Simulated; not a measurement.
# How long does CCSD(T) take for C5H6OSSe?

C5H6OSSe (SMILES CS(=O)c1ccc[se]1) has 14 atoms, and is taken here as neutral and with spin multiplicity 1. A run at the CCSD(T)/def2-SVP level (164 basis functions) took 1.7 min, on 2 threads of an Intel Xeon at 2.7 GHz. Every run below took under five minutes.

Neighbour distances include: C–Se 1.87 to 1.88 Å, S–O 1.52 Å, C–S 1.80 to 1.85 Å, C–C 1.38 to 1.43 Å. Single points, computed with an electronic-structure code. Each one ran with 2 threads of an Intel Xeon at 2.7 GHz.

| Method | Basis | Energy (hartree) | Correlation energy (hartree) | Wall time | Notes |
| --- | --- | --- | --- | --- | --- |
| MP2 | def2-TZVPP (360 functions) | −3066.61209 | −1.51199 | 30 s | 20 frozen orbitals |
| CCSD(T) | def2-SVP (164 functions) | −3065.65304 | −1.32444 | 1.7 min | 20 frozen orbitals |

No ratio is drawn from the two times, since the runs differ in settings.

The CCSD(T)/def2-SVP run was launched with `dft run input.yaml --threads 2 --pin off --max-ram 5220MiB --events-out events.jsonl --progress --plain --runs-dir runs`.

Each time is the wall time of a single run on a shared host, where other jobs can slow it. The program was a development build of December 2026, and later builds may differ in speed. Unless noted, its times include a search for a lower state from other starts. Results belong to these settings; their convergence is not shown here.
